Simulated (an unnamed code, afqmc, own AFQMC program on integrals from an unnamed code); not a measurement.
# How long does AFQMC/CISD take for TaCl?

TaCl has 2 atoms, and is taken here as neutral and with spin multiplicity 9, which need not be its ground state. A run at the AFQMC/CISD/def2-TZVPP level (98 basis functions) finished in 5.6 min in afqmc, on one NVIDIA H100 GPU and 2 threads of an AMD EPYC 7R13 (Zen 3), building on an earlier run.

Neighbour distances: Ta–Cl 2.88 Å. Single points, computed with the unnamed code. Settings: core potential.

| Method | Basis | Energy (hartree) | Correlation energy (hartree) | Hardware | Notes |
| --- | --- | --- | --- | --- | --- |
| PBE | def2-TZVPP (98 functions) | −516.49071 | – | 1 × NVIDIA H100 + 2 threads, AMD EPYC 7R13 (Zen 3) | unrestricted |
| r²SCAN | def2-TZVPP (98 functions) | −516.65277 | – | 1 × NVIDIA H100 + 2 threads, AMD EPYC 7R13 (Zen 3) | unrestricted |
| HF | def2-TZVPP (98 functions) | −515.44053 | – | 1 thread, AMD EPYC 7R13 (Zen 3) | unrestricted |
| B3LYP | def2-TZVPP (98 functions) | −516.66435 | – | 1 × NVIDIA H100 + 2 threads, AMD EPYC 7R13 (Zen 3) | unrestricted |
| PBE0 | def2-TZVPP (98 functions) | −516.48623 | – | 1 × NVIDIA H100 + 2 threads, AMD EPYC 7R13 (Zen 3) | unrestricted |
| ωB97M-V | def2-TZVPP (98 functions) | −516.51490 | – | 1 × NVIDIA H100 + 2 threads, AMD EPYC 7R13 (Zen 3) | unrestricted |
| B2PLYP | def2-TZVPP (98 functions) | −516.30869 | – | 1 × NVIDIA H100 + 2 threads, AMD EPYC 7R13 (Zen 3) | 9 frozen orbitals; unrestricted |
| MP2 | def2-SVP (50 functions) | −515.39928 | −0.14974 | 1 thread, Arm Neoverse V2 | 9 frozen orbitals; restricted open-shell |
| RPA@PBE | def2-TZVPP (98 functions) | −515.85446 | −0.45039 | 1 × NVIDIA H100 + 2 threads, AMD EPYC 7R13 (Zen 3) | 9 frozen orbitals; unrestricted |

No ratio to PBE/def2-TZVPP is drawn for the higher levels, because of different hardware or settings or searches for a lower state.

The geometry is the same as above. Single points, computed with afqmc (an in-house AFQMC program). Settings: unrestricted; 12 correlated electrons; integrals made beforehand.

| Method | Basis | Energy (hartree) | Wall time | Hardware | Notes |
| --- | --- | --- | --- | --- | --- |
| AFQMC/CISD | def2-SVP (50 functions) | −515.43718 | 7.5 min | 1 thread, Arm Neoverse V1 | phaseless, with the CISD trial state; statistical error 0.41 millihartree; time includes a release of the constraint |
| AFQMC/CISD | def2-TZVPP (98 functions) | −515.68374 | 5.6 min | 1 × NVIDIA H100 + 2 threads, AMD EPYC 7R13 (Zen 3) | phaseless, with the CISD trial state; statistical error 0.16 millihartree; time includes a release of the constraint |

No cost ratio is given, since the runs differ in hardware and settings.

The AFQMC/CISD/def2-TZVPP run was launched with `afqmc ham --method phaseless --trial cisd --walkers 1400 --populations 20 --least-time 60 --time-step 0.005 --steps-per-block 50 --equilibration-blocks 40 --max-blocks 4000 --target-error 0.00021 --factor-cut 1e-05 --start spin_pure --seed 634 --release-times 0.24,0.6,1.2,2,3,4.2 --release-step 0.04 --release-every 3 --taylor-order 6`.

Times are wall-clock times, each measured once on a shared host, where other jobs can slow it. Other jobs may have used the GPU too. The unnamed code was a development build of December 2026. Results belong to these settings; their convergence is not shown here.
